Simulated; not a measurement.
What HF and r²SCAN cost for GaAlSi2H3

GaAlSi2H3 has 7 atoms, and is taken here with a charge of +1 and with spin multiplicity 1. A run at the r²SCAN-D4/def2-SVP level (101 basis functions) needed 1.5 s, on 1 thread of an AMD EPYC 9R45 (Zen 5). Every run below took under ten seconds.

Neighbour distances: Al–Si 2.37 to 2.39 Å, Si–H 1.54 to 1.57 Å. No bond of normal length joins AlSi2H2, Ga and H, which come within 2.13 Å. Single points, run with an electronic-structure code. Hardware for each run: 1 thread of an AMD EPYC 9R45 (Zen 5).

Method     Basis                     Energy (hartree)  HOMO–LUMO gap (eV)  Wall time  Notes
r²SCAN-D4  def2-SVP (101 functions)  −2747.08231       1.03                1.5 s      no search from other starts
HF         STO-3G (48 functions)     −2712.42327       –                   1.1 s

No ratio is drawn from the two times, since the runs differ in settings.

The r²SCAN-D4/def2-SVP run was launched with:
    dft run input.yaml --threads 1 --pin off --max-ram 2610MiB --events-out events.jsonl --progress --plain --runs-dir runs

Each time is the wall time of a single run on a host shared with other jobs, which makes it rough. The program was a development build of December 2026, and later builds may differ in speed. Unless noted, its times include a search for a lower state from other starts. The results hold for the settings shown, and need not be converged.
